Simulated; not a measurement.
The cost of calculations on CuCdO3

The system is a crystal of composition CuCdO3. A run at the r²SCAN level (10 atoms, 12×12×4 k mesh) needed 2.7 min, on 1 thread of an Intel Xeon at 2.7 GHz. Every run below took under five minutes.

Cell: 10 atoms, space group P6_3/mmc, edges of 3.465, 3.465 and 11.571 Å, angles of 90°, 90° and 120°, 12.03 Å³ per atom. Single points with forces, stress and populations, computed with an electronic-structure code. Settings: spin-polarised. Each run used 1 thread of an Intel Xeon at 2.7 GHz.

Method  Basis        k mesh   Gap (eV)  Pressure (GPa)  Largest force (eV/Å)  Net moment (μB)  Wall time
PBE     PAW, 420 eV  6×6×2    none      0.0             0.006                 0.94             32 s
r²SCAN  PAW, 500 eV  12×12×4  none      −6.0            0.221                 1.60             2.7 min

No ratio is drawn from the two times, since the runs differ in settings.

The r²SCAN run was launched with:
    dft run input.yaml --threads 1 --pin off --max-ram 2560MiB --backend cpu --events-out ev --progress --plain --runs-dir out

Times are wall-clock times, each measured once on a host shared with other jobs, which makes it rough. The times of the program are those of a development build of December 2026. With spin, its times can include a search for a lower state. Some runs may not have reached the lowest state. Results belong to these settings; their convergence is not shown here.
